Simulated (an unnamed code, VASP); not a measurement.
# Na32Cl31: results and run times by method

The system is a supercell of composition Na32Cl31 with a charge of +1 per cell. A run at the HSE06 level (63 atoms, 1×1×1 shifted k mesh) needed 23 s in the unnamed code, on one NVIDIA GB300 GPU and 8 threads of an Arm Neoverse V2.

Cell: 63 atoms, edges of 11.200 Å, angles of 90°, 22.30 Å³ per atom. Single point with forces, populations and analysis of states, run with the unnamed code. Settings: plane waves to 420 eV with PAW; a 1×1×1 shifted k mesh; no spin polarisation; symmetry off. HSE06 took 23 s on one NVIDIA GB300 GPU and 8 threads of an Arm Neoverse V2. Result: gap 6.31 eV, largest force 0.014 eV/Å.

The cell is the same as above. Single point with forces, stress and fields on a grid, run with VASP 6.6.1. Settings: plane waves to 400 eV with PAW (Cl, Na_pv); a 1×1×1 shifted k mesh; no spin polarisation; symmetry off. PBEsol result: largest force 0.010 eV/Å.

The HSE06 run was launched with `dft run in.yaml --threads 8 --pin off --max-ram 118750MiB --runs-dir r --events-out ev --progress --plain --backend cuda --devices 0,`.

Each time is the wall time of a single run on a shared host, where other jobs can slow it. Other jobs may have used the GPU too. The unnamed code was a development build of December 2026, and later builds may differ in speed. Gaps lie between the cell's highest filled and lowest empty level on the k mesh. Results belong to these settings; their convergence is not shown here.
